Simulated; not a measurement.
# What PBE and r²SCAN cost for Ga

The system is a periodic cell of composition Ga. A run at the r²SCAN level (1 atom, 20×20×22 k mesh) finished in 83 s, on 1 thread of an Arm Neoverse N1. Every run below took under five minutes.

Cell: 1 atom, edges of 2.712, 2.712 and 2.732 Å, angles of 90°, 20.08 Å³ per atom. Single points with forces, stress, bands on a path, DOS, Bader charges and populations, run with an electronic-structure code. Settings: a 20×20×22 k mesh; no spin polarisation. Hardware for each run: 1 thread of an Arm Neoverse N1.

| Method | Basis | Gap (eV) | Pressure (GPa) | Wall time | Notes |
| --- | --- | --- | --- | --- | --- |
| LDA | PAW, 420 eV | none | −5.1 | 47 s |  |
| PBE | PAW, 420 eV | none | 0.0 | 46 s |  |
| r²SCAN | PAW, 500 eV | none | −2.6 | 83 s | also fields on a grid |

No ratio to PBE is drawn for r²SCAN, since the runs differ in settings.

The r²SCAN run was launched with `dft run input.yaml --threads 1 --pin off --max-ram 2560MiB --backend cpu --events-out ev --progress --plain --runs-dir out`.

Times are wall-clock times, each measured once on a host shared with other jobs, which makes it rough. The program was a development build of December 2026, and later builds may differ in speed. Results belong to these settings; their convergence is not shown here.
